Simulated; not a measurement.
# C4H2Li: results and run times by method

C4H2Li (SMILES C#[C][Li-][C]#C) has 7 atoms, and is taken here with a charge of −1 and with spin multiplicity 1. A run at the CCSD(T)/def2-SVPD level (108 basis functions) needed 2.3 s, on 2 threads of an Arm Neoverse V2.

Neighbour distances: C–C 1.24 Å, Li–C 2.03 Å, C–H 1.08 Å. Single points, computed with an electronic-structure code. Hardware for each run: 2 threads of an Arm Neoverse V2.

| Method | Basis | Energy (hartree) | Correlation energy (hartree) | HOMO–LUMO gap (eV) | Wall time | Notes |
| --- | --- | --- | --- | --- | --- | --- |
| PBE0 | def2-TZVPD (183 functions) | −160.90474 | – | 6.00 | 2.6 s | also forces |
| MP2 | def2-TZVPPD (204 functions) | −160.71883 | −0.66201 | – | 2.3 s | 4 frozen orbitals |
| CCSD(T) | def2-SVPD (108 functions) | −160.47613 | −0.59955 | – | 2.3 s | 4 frozen orbitals |

No ratio to PBE0/def2-TZVPD is drawn for MP2/def2-TZVPPD or CCSD(T)/def2-SVPD, since the runs differ in settings.

Another geometry was used too. Neighbour distances: C–C 1.21 Å, Li–C 1.94 to 1.95 Å, C–H 1.07 Å. Single point, run with an electronic-structure code. Settings: def2-SVPD (108 functions); no search from other starts. r²SCAN-D4 took 1.1 s on 2 threads of an Arm Neoverse V2. Result: energy −160.83603 hartree.

The CCSD(T)/def2-SVPD run was launched with `dft run input.yaml --threads 2 --pin off --max-ram 4350MiB --events-out events.jsonl --progress --plain --runs-dir runs`.

Each time is the wall time of a single run on a shared host, where other jobs can slow it. The program was a development build of December 2026, and later builds may differ in speed. Unless noted, its times include a search for a lower state from other starts. The results hold for the settings shown, and need not be converged.
